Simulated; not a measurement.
# The cost of calculations on Ta5NbN6

The system is a crystal of composition Ta5NbN6. A relaxation of cell and atoms at the r²SCAN level (12 atoms, 12×12×6 k mesh) needed 3.8 min, on 2 threads of an Arm Neoverse V1. Every run below took under five minutes.

Starting cell: 12 atoms, space group P6/mmm, edges of 5.243, 5.243 and 5.809 Å, angles of 90°, 90° and 120°, 11.52 Å³ per atom. Relaxation of cell and atoms, computed with an electronic-structure code. Settings: plane waves to 500 eV with PAW; a 12×12×6 k mesh; no spin polarisation. r²SCAN took 3.8 min on 2 threads of an Arm Neoverse V1. Result: relaxed volume 11.53 Å³/atom, no gap.

Starting cell: 12 atoms, space group P6/mmm, edges of 5.206, 5.206 and 5.805 Å, angles of 90°, 90° and 120°, 11.36 Å³ per atom. Relaxation of cell and atoms, computed with an electronic-structure code. Settings: plane waves to 420 eV with PAW; a 12×12×6 k mesh; no spin polarisation. PBEsol took 63 s on 2 threads of an Intel Xeon Platinum 8488C (Sapphire Rapids). Result: relaxed volume 11.37 Å³/atom, no gap.

The r²SCAN run was launched with `dft run input.yaml --threads 2 --pin off --max-ram 5120MiB --backend cpu --events-out ev --progress --plain --runs-dir out`.

Times are wall-clock times, each measured once on a host shared with other jobs, which makes it rough. The times of the program are those of a development build of December 2026. The results hold for the settings shown, and need not be converged.
